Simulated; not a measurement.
# How long does PBE0 take for BSi2N2H6F?

BSi2N2H6F has 12 atoms, and is taken here as neutral and with spin multiplicity 1. A geometry optimisation at the PBE0/cc-pVDZ level (122 basis functions) took 55 s, on 2 threads of an Arm Neoverse V2. Every run below took under a minute.

Neighbour distances at the start include: Si–Si 2.57 Å, Si–F 1.67 Å, Si–N 1.77 to 1.82 Å, B–Si 1.89 to 1.91 Å. Geometry optimisations, computed with an electronic-structure code. Settings: cc-pVDZ (122 functions).

| Method | Energy (hartree) | Dipole (D) | Wall time | Hardware |
| --- | --- | --- | --- | --- |
| HF | −814.47866 | 2.46 | 24 s | 2 threads, Intel Xeon Platinum 8375C (Ice Lake) |
| PBE0 | −816.37660 | 2.35 | 55 s | 2 threads, Arm Neoverse V2 |

No cost ratio is given, since the runs differ in hardware and settings.

The PBE0 run was launched with `dft run input.yaml --threads 2 --pin off --max-ram 3072MiB --backend cpu --events-out ev --progress --plain --runs-dir out`.

Each time is the wall time of a single run on a host shared with other jobs, which makes it rough. The program was a development build of December 2026, and later builds may differ in speed. Unless noted, its times include a search for a lower state from other starts. The results hold for the settings shown, and need not be converged.
